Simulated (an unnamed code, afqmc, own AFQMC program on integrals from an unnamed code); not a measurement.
# The cost of calculations on C2H4S

C2H4S has 7 atoms, and is taken here as neutral and with spin multiplicity 1.

Neighbour distances: C–S 1.63 Å, C–H 1.09 Å. Single points, computed with the unnamed code.

| Method | Basis | Energy (hartree) | Correlation energy (hartree) | Wall time | Hardware | Notes |
| --- | --- | --- | --- | --- | --- | --- |
| PBE | def2-TZVP (123 functions) | −476.49502 | – | 2.4 s | 1 thread, AMD EPYC 7R13 (Zen 3) | unrestricted |
| r²SCAN | def2-TZVP (123 functions) | −476.69370 | – | 10 s | 1 thread, AMD EPYC 7R13 (Zen 3) | unrestricted |
| HF | def2-TZVP (123 functions) | −475.54696 | – | 7.0 s | 1 × NVIDIA H100 + 1 thread, AMD EPYC 7R13 (Zen 3) | unrestricted |
| B3LYP | def2-TZVP (123 functions) | −476.79074 | – | 4.0 s | 1 thread, AMD EPYC 7R13 (Zen 3) | unrestricted |
| PBE0 | def2-TZVP (123 functions) | −476.52944 | – | 6.5 s | 1 thread, AMD EPYC 7R13 (Zen 3) | unrestricted |
| ωB97M-V | def2-TZVP (123 functions) | −476.69538 | – | 21 s | 1 thread, AMD EPYC 7R13 (Zen 3) | unrestricted |
| B2PLYP | def2-TZVP (123 functions) | −476.55575 | – | 10 s | 1 thread, AMD EPYC 7R13 (Zen 3) | 7 frozen orbitals; unrestricted |
| CCSD(T) | def2-TZVPP (160 functions) | −476.11790 | −0.58714 | 4.0 s | 1 × NVIDIA H100 + 1 thread, AMD EPYC 7R13 (Zen 3) | 7 frozen orbitals |
| CCSD(T) | def2-QZVPP (304 functions) | −476.16667 | −0.62050 | 7.0 s | 1 × NVIDIA H100 + 1 thread, AMD EPYC 7R13 (Zen 3) | 7 frozen orbitals |

No ratio to PBE/def2-TZVP is drawn for the higher levels, because of different hardware or settings or searches for a lower state. ⟨S²⟩ of the unrestricted determinant reaches 0.72, against 0.00 for a pure spin state.

The geometry is the same as above. Single point, run with afqmc (an in-house AFQMC program). Settings: def2-TZVP (123 functions); unrestricted; 18 correlated electrons; integrals made beforehand; AFQMC/CISD (phaseless, with the CISD trial state; statistical error 0.62 millihartree). Result: energy −476.10610 hartree.

Neighbour distances at the start: C–S 1.66 to 1.80 Å, C–H 1.03 to 1.14 Å. Geometry optimisation, run with the unnamed code. Settings: def2-SVP (66 functions). PBE0 took 29 s on one NVIDIA H100 GPU and 1 thread of an AMD EPYC 7R13 (Zen 3). Result: energy −476.29567 hartree, dipole 0.16 D.

The AFQMC/CISD/def2-TZVP run was launched with `afqmc ham --method phaseless --trial cisd --walkers 2300 --populations 20 --least-time 60 --time-step 0.005 --steps-per-block 50 --equilibration-blocks 28 --max-blocks 4000 --target-error 0.00026 --factor-cut 1e-05 --start spin_pure --seed 2415 --release-times 0.24,0.51,0.99,1.5 --release-step 0.03 --release-every 4 --taylor-order 6`.

Times are wall-clock times, each measured once on a host shared with other jobs, which makes it rough. Other jobs may have used the GPU too. The times of the unnamed code are those of a development build of December 2026. Unless noted, its times include a search for a lower state from other starts. The results hold for the settings shown, and need not be converged.
